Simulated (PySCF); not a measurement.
# The cost of calculations on SiH3O2Br

The system is SiH3O2Br in a periodic box. A run at the G₀W₀@PBE0 level (7 atoms, 1×1×1 k mesh) took 40 s in PySCF, on 2 threads of an Intel Xeon at 2.7 GHz, building on an earlier run. Every run below took under a minute.

Cell: 7 atoms, edges of 12.000, 13.000 and 12.000 Å, angles of 90°. Single points, run with PySCF 2.14.0. Settings: Gaussian basis 6-31g* (all-electron); a 1×1×1 k mesh; no spin polarisation; integrals read from an earlier run. Each one ran with 2 threads of an Intel Xeon at 2.7 GHz.
- RPA@PBE (16 frozen bands; time includes a second solve with a finite-size correction): 50 s; correlation energy −3.883 eV/atom
- G₀W₀@PBE0 (16 frozen bands): 40 s; gap 13.86 eV

No ratio is drawn from the two times, because of a start from an earlier run. The 13.86 eV of G₀W₀@PBE0 is a quasiparticle gap; its starting point has 9.53 eV.

The G₀W₀@PBE0 run was launched with `OMP_NUM_THREADS=2 python -u run.py > log`.

Times are wall-clock times, each measured once on a shared host, where other jobs can slow it. Gaps lie between the cell's highest filled and lowest empty level on the k mesh. Results belong to these settings; their convergence is not shown here.
